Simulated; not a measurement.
# What LDA and CCSD(T) cost for CH9GeNSi

CH9GeNSi (SMILES [CH3][GeH2][NH][SiH3]) has 13 atoms, and is taken here as neutral and with spin multiplicity 1. A run at the CCSD(T)/def2-TZVPP level (278 basis functions) needed 66 s, on 4 threads of an Intel Xeon 6975P-C (Granite Rapids). Every run below took under five minutes.

Neighbour distances include: Ge–N 1.85 Å, Ge–C 1.95 Å, Si–N 1.71 Å, Ge–H 1.54 Å. Single points, run with an electronic-structure code. Hardware for each run: 4 threads of an Intel Xeon 6975P-C (Granite Rapids).

| Method | Basis | Energy (hartree) | Correlation energy (hartree) | HOMO–LUMO gap (eV) | Dipole (D) | Wall time | Notes |
| --- | --- | --- | --- | --- | --- | --- | --- |
| LDA | def2-TZVPP (278 functions) | −2459.63855 | – | 5.02 | – | 0.85 s |  |
| BLYP-D4 | def2-TZVPP (278 functions) | −2464.86181 | – | 5.14 | – | 1.4 s |  |
| B97M-V | def2-TZVPP (278 functions) | −2464.38101 | – | 5.74 | – | 4.8 s |  |
| r²SCAN-D4 | def2-TZVPP (278 functions) | −2464.75572 | – | 5.85 | 1.16 | 2.7 s | also forces |
| BHLYP-D4 | def2-TZVPP (278 functions) | −2464.78350 | – | 9.37 | – | 2.2 s |  |
| HSE06-D4 | def2-TZVPP (278 functions) | −2464.33870 | – | 6.55 | – | 2.4 s |  |
| PBE0-D4 | def2-TZVPP (278 functions) | −2464.35159 | – | 7.32 | – | 2.1 s |  |
| B2PLYP | def2-TZVPP (278 functions) | −2464.27190 | – | – | – | 3.7 s | 16 frozen orbitals |
| MP2 | def2-QZVPP (543 functions) | −2463.08794 | −1.08451 | – | – | 17 s | 16 frozen orbitals |
| RPA@PBE | def2-TZVPP (278 functions) | −2463.21604 | −1.33515 | – | – | 3.4 s | 16 frozen orbitals |
| CCSD(T) | def2-TZVPP (278 functions) | −2462.81062 | −0.86345 | – | – | 66 s | 16 frozen orbitals |

At the same numerical settings on the same kind of machine, B2PLYP/def2-TZVPP took about 2.6 times as long as BLYP-D4/def2-TZVPP, RPA@PBE/def2-TZVPP about 2.4 times and CCSD(T)/def2-TZVPP about 47 times. No ratio to BLYP-D4/def2-TZVPP is drawn for r²SCAN-D4/def2-TZVPP or MP2/def2-QZVPP, since the runs differ in settings.

The CCSD(T)/def2-TZVPP run was launched with `dft run in.yaml --threads 4 --pin off --events-out ev --progress --plain --max-ram 10444MiB`.

Each time is the wall time of a single run on a host shared with other jobs, which makes it rough. The program was a development build of December 2026, and later builds may differ in speed. Unless noted, its times include a search for a lower state from other starts. The results hold for the settings shown, and need not be converged.
